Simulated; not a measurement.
# Timings for Ti36N37H3: PBE, r²SCAN and more

The system is a slab of composition Ti36N37H3. A run at the r²SCAN level (76 atoms, 4×4×1 k mesh) finished in 2.6 min, on 8 threads of an Intel Xeon 6975P-C (Granite Rapids). Every run below took under five minutes.

Cell: 76 atoms, edges of 8.994, 8.994 and 21.860 Å, angles of 90°. Single points with forces, computed with an electronic-structure code. Settings: a 4×4×1 k mesh; no spin polarisation.
- LDA (plane waves to 420 eV with PAW): 67 s on 8 threads of an Intel Xeon 6975P-C (Granite Rapids); no gap, largest force 2.509 eV/Å
- PBE (plane waves to 420 eV with PAW): 71 s on 8 threads of an Intel Xeon 6975P-C (Granite Rapids); no gap, largest force 2.045 eV/Å
- r²SCAN (plane waves to 500 eV with PAW): 2.6 min on 8 threads of an Intel Xeon 6975P-C (Granite Rapids); no gap, largest force 2.161 eV/Å
- r²SCAN (plane waves to 500 eV with PAW): 14 s on one NVIDIA H100 GPU and 4 threads of an AMD EPYC 7R13 (Zen 3); no gap, largest force 2.161 eV/Å

No ratio to PBE is drawn for r²SCAN (CPU) or r²SCAN (GPU), since the runs differ in hardware or settings. The forces show that the atoms are well away from equilibrium.

The r²SCAN (CPU) run was launched with `dft run input.yaml --threads 8 --pin off --max-ram 15360MiB --backend cpu --events-out ev --progress --plain --runs-dir out`.

Times are wall-clock times, each measured once on a shared host, where other jobs can slow it. Other jobs may have used the GPU too. The times of the program are those of a development build of December 2026. The results hold for the settings shown, and need not be converged.
